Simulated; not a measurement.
# Timings for CsPbCl3: PBE and HSE06

The system is a periodic cell of composition CsPbCl3. A run at the HSE06 level (40 atoms, 1×1×1 k mesh) took 57 s, on one NVIDIA H100 GPU and 2 threads of an AMD EPYC 7R13 (Zen 3). Every run below took under a minute.

Cell: 40 atoms, space group P1, edges of 11.302 Å, angles of 90°, 36.09 Å³ per atom. Single points with forces, populations and analysis of states, run with an electronic-structure code. Settings: plane waves to 420 eV with PAW; a 1×1×1 k mesh; no spin polarisation.
- PBE: 23 s on 2 threads of an AMD EPYC 7R13 (Zen 3); gap 2.79 eV, largest force 3.307 eV/Å
- HSE06: 57 s on one NVIDIA H100 GPU and 2 threads of an AMD EPYC 7R13 (Zen 3); gap 3.66 eV, largest force 3.218 eV/Å

No cost ratio is given, since the runs differ in hardware. The gap is 0.87 eV wider with HSE06 than with PBE. The forces show that the atoms are well away from equilibrium.

The HSE06 run was launched with `dft run in.yaml --threads 2 --pin off --max-ram 20900MiB --runs-dir r --events-out ev --progress --plain --backend cuda --devices 0, --max-vram 18GiB`.

Each time is the wall time of a single run on a host shared with other jobs, which makes it rough. Other jobs may have used the GPU too. The program was a development build of December 2026, and later builds may differ in speed. Gaps are read on the k mesh, which can miss the band edges. Results belong to these settings; their convergence is not shown here.
